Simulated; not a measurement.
# Timings for Si47C48H2: PBE, HSE06 and more

The system is a supercell of composition Si47C48H2 with a charge of −1 per cell. A run at the HSE06 level (97 atoms, 1×1×1 shifted k mesh) took 49 s, on one NVIDIA H100 GPU and 4 threads of an AMD EPYC 7R13 (Zen 3), building on an earlier run. Every run below took under a minute.

Cell: 97 atoms, edges of 10.718, 10.718 and 10.129 Å, angles of 90°, 90° and 120°, 10.39 Å³ per atom. Single points with forces, computed with an electronic-structure code. Settings: spin-polarised; total moment held. Each one ran with one NVIDIA H100 GPU and 4 threads of an AMD EPYC 7R13 (Zen 3).

| Method | Basis | k mesh | Gap (eV) | Largest force (eV/Å) | Net moment (μB) | Wall time | Notes |
| --- | --- | --- | --- | --- | --- | --- | --- |
| PBE | PAW (an earlier set), 420 eV | 2×2×2 shifted | 0.59 | 0.044 | 1.00 | 18 s | started from an earlier run; also populations, field gradients and analysis of states |
| r²SCAN | PAW (an earlier set), 500 eV | 1×1×1 shifted | 0.69 | 0.266 | 1.00 | 5.0 s |  |
| HSE06 | PAW (an earlier set), 420 eV | 1×1×1 shifted | – | 0.250 | – | 49 s | started from an earlier run; also populations, field gradients and analysis of states |

No ratio to PBE is drawn for r²SCAN or HSE06, since the runs differ in settings. At one k point in this cell, the results of HSE06 may be off.

Each time is the wall time of a single run on a host shared with other jobs, which makes it rough. Other jobs may have used the GPU too. The program was a development build of December 2026, and later builds may differ in speed. With spin, its times can include a search for a lower state. Gaps lie between the cell's highest filled and lowest empty level on the k mesh. Results belong to these settings; their convergence is not shown here.
